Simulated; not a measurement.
# C3H5BO2 at 3 levels of theory: results, times and hardware

C3H5BO2 (SMILES C=C1COBO1) has 11 atoms, and is taken here as neutral and with spin multiplicity 1. A run at the CCSD(T)/def2-SVP level (109 basis functions) needed 11 s, on 2 threads of an Intel Xeon at 2.7 GHz.

Neighbour distances include: C–O 1.38 to 1.43 Å, B–O 1.36 to 1.38 Å, C–C 1.33 to 1.52 Å, C–H 1.09 to 1.10 Å. Single points, run with an electronic-structure code. Each run used 2 threads of an Intel Xeon at 2.7 GHz.

| Method | Basis | Energy (hartree) | Correlation energy (hartree) | Wall time | Notes |
| --- | --- | --- | --- | --- | --- |
| MP2 | def2-TZVPP (256 functions) | −292.14666 | −1.03628 | 6.9 s | 6 frozen orbitals |
| CCSD(T) | def2-SVP (109 functions) | −291.67747 | −0.90599 | 11 s | 6 frozen orbitals |

No cost ratio is given, since the runs differ in settings.

Another geometry was used too. Neighbour distances include: C–O 1.37 to 1.41 Å, B–O 1.35 to 1.37 Å, C–C 1.32 to 1.51 Å, C–H 1.07 to 1.10 Å. Single point, run with an electronic-structure code. Settings: def2-SVP (109 functions); no search from other starts. r²SCAN-D4 took 1.6 s on 2 threads of an Intel Xeon at 2.7 GHz. Result: energy −292.30544 hartree.

The CCSD(T)/def2-SVP run was launched with `dft run input.yaml --threads 2 --pin off --max-ram 4350MiB --events-out events.jsonl --progress --plain --runs-dir runs`.

Times are wall-clock times, each measured once on a host shared with other jobs, which makes it rough. The program was a development build of December 2026, and later builds may differ in speed. Unless noted, its times include a search for a lower state from other starts. The results hold for the settings shown, and need not be converged.
